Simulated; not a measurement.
# Timings for Dy2C: PBE, r²SCAN and more

The system is a crystal of composition Dy2C. A run at the r²SCAN level (3 atoms, 18×18×18 k mesh) finished in 26 min, on 1 thread of an Arm Neoverse V1.

Cell: 3 atoms, space group R-3m, edges of 6.458 Å, angles of 32.3°, 22.78 Å³ per atom. Single points with forces and stress, run with an electronic-structure code.
- PBE (plane waves to 420 eV with PAW; 9×9×9 mesh; no spin polarisation; also fields on a grid): 8.8 s on 2 threads of an Arm Neoverse V2; no gap, pressure −0.7 GPa, largest force 0.085 eV/Å
- PBEsol (plane waves to 420 eV with PAW; 9×9×9 mesh; spin-polarised; also bands on a path and band characters): 5.3 min on 2 threads of an Arm Neoverse N1; no gap, pressure −2.6 GPa, net moment 10.17 μB
- r²SCAN (plane waves to 500 eV with PAW; 18×18×18 mesh; spin-polarised; also populations and analysis of states): 26 min on 1 thread of an Arm Neoverse V1; no gap, pressure −0.3 GPa, net moment 10.57 μB

No ratio to PBE is drawn for r²SCAN, since the runs differ in hardware and settings.

The r²SCAN run was launched with `dft run input.yaml --threads 1 --pin off --max-ram 3072MiB --backend cpu --events-out ev --progress --plain --runs-dir out`.

Each time is the wall time of a single run on a shared host, where other jobs can slow it. The program was a development build of December 2026, and later builds may differ in speed. With spin, its times can include a search for a lower state. Some runs may not have reached the lowest state. The results hold for the settings shown, and need not be converged.
